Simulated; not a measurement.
What PBE0 and CCSD(T) cost for C2H11FN2Si2

C2H11FN2Si2 (SMILES CN(C)[SiH](F)N[SiH3]) has 18 atoms, and is taken here as neutral and with spin multiplicity 3, which need not be its ground state. A run at the CCSD(T)/def2-SVP level (161 basis functions) needed 4.8 min, on 4 threads of an Arm Neoverse V1.

Neighbour distances include: Si–F 1.69 Å, Si–N 1.76 to 2.10 Å, C–N 1.43 Å, Si–H 1.50 to 1.53 Å. Single points, computed with an electronic-structure code. Settings: unrestricted. Hardware for each run: 4 threads of an Arm Neoverse V1.

Method   Basis                       Energy (hartree)  Correlation energy (hartree)  Wall time  Notes
MP2      def2-TZVPP (393 functions)  −869.73172        −1.23714                      38 s       15 frozen orbitals
CCSD(T)  def2-SVP (161 functions)    −869.02821        −1.09122                      4.8 min    15 frozen orbitals

No cost ratio is given, since the runs differ in settings.

Another geometry was used too. Neighbour distances include: Si–F 1.65 Å, Si–N 1.73 to 1.76 Å, C–N 1.45 Å, Si–H 1.50 to 1.51 Å. Single point, computed with an electronic-structure code. Settings: def2-SVPD (239 functions); unrestricted. PBE0 took 60 s on 4 threads of an Arm Neoverse V1. Result: energy −870.12671 hartree.

The CCSD(T)/def2-SVP run was launched with:
    dft run input.yaml --threads 4 --pin off --max-ram 7830MiB --events-out events.jsonl --progress --plain --runs-dir runs

Times are wall-clock times, each measured once on a shared host, where other jobs can slow it. The program was a development build of December 2026, and later builds may differ in speed. Unless noted, its times include a search for a lower state from other starts. The results hold for the settings shown, and need not be converged.
